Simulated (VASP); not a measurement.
# AmI2: results and run times by method

The system is a crystal of composition AmI2. A run at the HSE06 level (3 atoms, 4×4×4 k mesh) took 12 min in VASP, with 4 MPI ranks on an Intel Xeon 6975P-C (Granite Rapids).

Cell: 3 atoms, space group Fm-3m, edges of 5.654 Å, angles of 60°, 42.61 Å³ per atom. Single points with populations, computed with VASP 6.6.1. Settings: a 4×4×4 k mesh; spin-polarised.

| Method | Basis | Gap (eV) | Pressure (GPa) | Net moment (μB) | Wall time | Hardware | Notes |
| --- | --- | --- | --- | --- | --- | --- | --- |
| PBE+U | PAW (Am, I), 500 eV | 1.66 | −0.1 | 7.00 | 3.8 min | 1 MPI rank, AMD EPYC 9R14 (Zen 4) | U = 4 eV on Am; symmetry off |
| HSE06 | PAW (Am, I), 400 eV | 1.65 | −0.6 | 7.00 | 12 min | 4 MPI ranks, Intel Xeon 6975P-C (Granite Rapids) |  |

No cost ratio is given, since the runs differ in hardware and settings. The time of HSE06 includes a first step with PBE, which took 62 s.

Each step of the HSE06 run was launched with `mpirun -np 4 vasp_std > vasp.out`.

Each time is the wall time of a single run on a shared host, where other jobs can slow it. Gaps are read on the k mesh, which can miss the band edges. Some runs may not have reached the lowest state. The results hold for the settings shown, and need not be converged.
